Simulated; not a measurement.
Timings for CH7OSi: PBE, CCSD(T) and more

CH7OSi has 10 atoms, and is taken here as neutral and with spin multiplicity 2. A run at the CCSD(T)/def2-TZVPP level (202 basis functions) finished in 64 s, on 4 threads of a virtual AMD Turin.

Neighbour distances: Si–O 1.65 Å, Si–H 1.49 to 1.50 Å, O–H 0.96 Å, C–H 1.09 Å. No bond of normal length joins CH4 and SiH3O, which come within 2.27 Å. Single points, run with an electronic-structure code. Settings: unrestricted. Hardware for each run: 4 threads of a virtual AMD Turin.

Method     Basis                       Energy (hartree)  Correlation energy (hartree)  Wall time  Notes
BLYP-D4    def2-TZVPP (202 functions)  −407.04247        –                             1.6 s
PBE-D4     def2-TZVPP (202 functions)  −406.78267        –                             1.4 s
B97M-V     def2-TZVPP (202 functions)  −406.97863        –                             3.8 s
r²SCAN-D4  def2-TZVPP (202 functions)  −406.98798        –                             2.2 s
HF         STO-3G (26 functions)       −400.85351        –                             0.15 s
B3LYP-D4   def2-TZVPP (202 functions)  −407.11904        –                             2.1 s
PBE0-D4    def2-TZVPP (202 functions)  −406.82219        –                             1.7 s
ωB97M-V    def2-TZVPP (202 functions)  −406.98744        –                             4.4 s
B2PLYP     def2-TZVPP (202 functions)  −406.86450        –                             2.5 s      7 frozen orbitals
MP2        def2-QZVPP (394 functions)  −406.40655        −0.59103                      8.5 s      7 frozen orbitals
RPA@PBE    def2-TZVPP (202 functions)  −406.72071        −0.96055                      2.8 s      7 frozen orbitals
CCSD(T)    def2-TZVPP (202 functions)  −406.41023        −0.61032                      64 s       7 frozen orbitals

No ratio to PBE-D4/def2-TZVPP is drawn for the higher levels, because of different settings or searches for a lower state.

The CCSD(T)/def2-TZVPP run was launched with:
    dft run in.yaml --threads 4 --pin off --events-out ev --progress --plain --max-ram 9574MiB

Each time is the wall time of a single run on a host shared with other jobs, which makes it rough. The program was a development build of December 2026, and later builds may differ in speed. Unless noted, its times include a search for a lower state from other starts. The results hold for the settings shown, and need not be converged.
